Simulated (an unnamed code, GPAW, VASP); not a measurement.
PbS: results and run times by method

The system is a crystal of composition PbS. A run at the G₀W₀+BSE@PBE level (2 atoms, 4×4×4 k mesh) finished in 44 s in VASP, with 4 MPI ranks on an Intel Xeon Platinum 8259CL (Cascade Lake).

Cell: 2 atoms, space group Fm-3m, edges of 4.194 Å, angles of 60°, 26.09 Å³ per atom. Single points, computed with VASP 6.6.1. Settings: no spin polarisation.

Method        Basis                        k mesh  Gap (eV)  Lowest direct exciton (eV)  Pressure (GPa)  Correlation energy (eV/atom)  Wall time  Hardware                                                Notes
LDA           PAW (Pb_d, S), 520 eV        5×5×5   –         –                           −2.8            –                             3.5 s      1 MPI rank, Intel Xeon 6975P-C (Granite Rapids)
PBE           PAW (Pb_d, S), 520 eV        5×5×5   –         –                           1.9             –                             4.8 s      1 MPI rank, Intel Xeon 6975P-C (Granite Rapids)
r²SCAN        PAW (Pb_d, S), 520 eV        5×5×5   –         –                           1.2             –                             17 s       1 MPI rank, Intel Xeon 6975P-C (Granite Rapids)
HF            PAW (Pb_d, S), 400 eV        5×5×5   –         –                           7.7             –                             32 min     1 MPI rank, Intel Xeon Platinum 8375C (Ice Lake)
B3LYP         PAW (Pb_d, S), 520 eV        4×4×4   1.38      –                           4.5             –                             11 min     1 MPI rank, AMD EPYC 7R13 (Zen 3)
HSE06         PAW (Pb_d, S), 520 eV        6×6×6   0.80      –                           1.0             –                             50 min     1 MPI rank, Intel Xeon 6975P-C (Granite Rapids)         PRECFOCK = Fast; also bands on a path
PBE0          PAW (Pb_d, S), 520 eV        5×5×5   –         –                           0.8             –                             20 min     1 MPI rank, Intel Xeon 6975P-C (Granite Rapids)
RPA@PBE       PAW (Pb_d_GW, S_GW), 300 eV  3×3×3   –         –                           –               −13.739                       70 s       4 MPI ranks, Intel Xeon Platinum 8375C (Ice Lake)       response to 200 eV, extrapolated
G₀W₀@PBE      PAW (Pb_d_GW, S_GW), 300 eV  4×4×4   0.68      –                           –               –                             1.7 min    4 MPI ranks, Intel Xeon 6975P-C (Granite Rapids)        252 bands; screening to 160 eV; PRECFOCK = Fast
G₀W₀@PBE0     PAW (Pb_d_GW, S_GW), 300 eV  4×4×4   1.16      –                           –               –                             6.6 min    4 MPI ranks, Intel Xeon 6975P-C (Granite Rapids)        252 bands; screening to 160 eV; PRECFOCK = Fast
G₀W₀@SCAN     PAW (Pb_d_GW, S_GW), 300 eV  4×4×4   0.81      –                           –               –                             1.8 min    4 MPI ranks, Intel Xeon 6975P-C (Granite Rapids)        252 bands; screening to 160 eV; PRECFOCK = Fast
G₀W₀+BSE@PBE  PAW (Pb_d_GW, S_GW), 260 eV  4×4×4   0.47      0.44                        –               –                             44 s       4 MPI ranks, Intel Xeon Platinum 8259CL (Cascade Lake)  43 bands; screening to 100 eV; BSE over 4 filled and 4 empty bands; PRECFOCK = Fast in GW

With matching settings and hardware, r²SCAN took about 3.5 times as long as PBE. No ratio to PBE is drawn for the other higher levels, because of different hardware or settings or possibly different loads on the hosts. The 0.68 eV of G₀W₀@PBE is a quasiparticle gap; its starting point has 0.36 eV. The exciton of G₀W₀+BSE@PBE is to be compared with that run's direct quasiparticle gap of 0.47 eV. The times of r²SCAN, HF, B3LYP, HSE06 and PBE0 include a first step with PBE, which took 3.8 s, 11 s, 8.4 s, 8.3 s and 10 s. Of the 44 s for G₀W₀+BSE@PBE, the GW step itself took 29 s and the BSE step took 5.9 s.

The starting cell is the same as above. Relaxations of cell and atoms, run with the unnamed code. Settings: no spin polarisation.

Method  Basis        k mesh  Relaxed volume (Å³/atom)  Gap (eV)  Hardware
PBE     PAW, 420 eV  8×8×8   27.12                     0.49      2 threads, Arm Neoverse V1
r²SCAN  PAW, 500 eV  8×8×8   26.67                     0.69      2 threads, Arm Neoverse V1
HF      PAW, 420 eV  4×4×4   29.60                     5.93      2 threads, Intel Xeon Platinum 8488C (Sapphire Rapids)
PBE0    PAW, 420 eV  4×4×4   26.65                     1.50      2 threads, Arm Neoverse V1

No ratio to PBE is drawn for r²SCAN or PBE0, since the runs differ in settings.

Another cell: 2 atoms, space group Fm-3m, edges of 4.225 Å, angles of 60°, 26.66 Å³ per atom. Single points, computed with the unnamed code.

Method      Basis                           k mesh  Gap (eV)  Pressure (GPa)  Hardware                                            Notes
PBE         PAW, 420 eV                     6×6×6   0.44      0.9             4 threads, Arm Neoverse N1                          no spin polarisation; also forces and stress
r²SCAN+SOC  fully relativistic PAW, 500 eV  8×8×8   0.20      −0.3            1 × NVIDIA H100 + 2 threads, AMD EPYC 7R13 (Zen 3)  noncollinear spin; also forces, stress and bands on a path
HSE06       PAW, 420 eV                     6×6×6   0.88      −0.2            1 × NVIDIA H100 + 2 threads, AMD EPYC 7R13 (Zen 3)  no spin polarisation; also forces, stress and bands on a path
G₀W₀@PBE    PAW, 420 eV                     6×6×6   0.87      –               1 × NVIDIA H100 + 2 threads, AMD EPYC 7R13 (Zen 3)  567 empty bands; screening to 260 eV; contour deformation; no spin polarisation

No ratio to PBE is drawn for r²SCAN+SOC, HSE06 or G₀W₀@PBE, since the runs differ in hardware and settings. The gap is 0.44 eV wider with HSE06 than with PBE. The 0.87 eV of G₀W₀@PBE is a quasiparticle gap; its starting point has 0.44 eV.

Cell: 2 atoms, space group Fm-3m, edges of 4.194 Å, angles of 60°, 26.09 Å³ per atom. Single points, computed with GPAW 26.7.0. Settings: plane waves to 450 eV with PAW; no spin polarisation.

Method     k mesh  Gap (eV)  Hardware                                               Notes
PBE        6×6×6   0.31      1 thread, AMD EPYC 7B13 (Zen 3)                        also stress
HF         4×4×4   5.27      1 thread, AMD EPYC 9R45 (Zen 5)
B3LYP      4×4×4   1.31      1 thread, Intel Xeon Platinum 8488C (Sapphire Rapids)
G₀W₀@AM05  4×4×4   0.53      1 thread, AMD EPYC 7B13 (Zen 3)                        screening to 100 eV, extrapolated; plasmon pole

No ratio to PBE is drawn for B3LYP or G₀W₀@AM05, since the runs differ in hardware or settings. The 0.53 eV of G₀W₀@AM05 is a quasiparticle gap; its starting point has 0.28 eV.

Each step of the G₀W₀+BSE@PBE run was launched with:
    mpirun -np 4 vasp_std > vasp.out

Times are wall-clock times, each measured once on a host shared with other jobs, which makes it rough. Gaps are read on the k mesh, which can miss the band edges. The results hold for the settings shown, and need not be converged.
